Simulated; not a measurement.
What PBE and PBE0 cost for C16H10O4S2

C16H10O4S2 has 32 atoms, and is taken here with a charge of +1 and with spin multiplicity 2. A run at the PBE0-D4/def2-TZVP level (754 basis functions) needed 9.0 s, on one NVIDIA H100 GPU and 2 threads of an AMD EPYC 7R13 (Zen 3). Every run below took under ten seconds.

Neighbour distances include: C–S 1.75 Å, C–O 1.37 to 1.38 Å, C–C 1.38 to 1.43 Å, S–H 1.37 Å. Single points, computed with an electronic-structure code. Settings: def2-TZVP (754 functions); unrestricted; no search from other starts; density fitting. Hardware for each run: one NVIDIA H100 GPU and 2 threads of an AMD EPYC 7R13 (Zen 3).

Method   Energy (hartree)  Wall time  Notes
PBE-D4   −1711.71934       4.9 s      started from an earlier run
PBE0-D4  −1711.78671       9.0 s

No cost ratio is given, since the runs differ in settings.

The PBE0-D4 run was launched with:
    dft run in.yaml --threads 2 --pin off --events-out ev --progress --plain --max-ram 31744MiB --backend cuda --devices 0, --max-vram 18GiB

Each time is the wall time of a single run on a host shared with other jobs, which makes it rough. Other jobs may have used the GPU too. The program was a development build of December 2026, and later builds may differ in speed. The results hold for the settings shown, and need not be converged.
